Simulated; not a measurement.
# C2HBSe at 2 levels of theory: results, times and hardware

C2HBSe (SMILES [Se]=c1bc1) has 5 atoms, and is taken here as neutral and with spin multiplicity 1. A run at the r²SCAN-D4/def2-SVP level (79 basis functions) finished in 3.9 s, on 1 thread of an Intel Xeon at 2.5 GHz (Skylake/Cascade Lake).

Neighbour distances: C–Se 1.74 Å, C–C 1.45 Å, B–C 1.41 to 1.48 Å, C–H 1.07 Å. Single points, computed with an electronic-structure code. Each run used 1 thread of an Intel Xeon at 2.5 GHz (Skylake/Cascade Lake).
- r²SCAN-D4 (def2-SVP, 79 functions; no search from other starts): 3.9 s; energy −2502.63480 hartree
- HF (STO-3G, 34 functions): 1.1 s; energy −2473.08592 hartree

No cost ratio is given, since the runs differ in settings.

The r²SCAN-D4/def2-SVP run was launched with `dft run input.yaml --threads 1 --pin off --max-ram 2610MiB --events-out events.jsonl --progress --plain --runs-dir runs`.

Each time is the wall time of a single run on a host shared with other jobs, which makes it rough. The times of the program are those of a development build of December 2026. Unless noted, its times include a search for a lower state from other starts. Results belong to these settings; their convergence is not shown here.
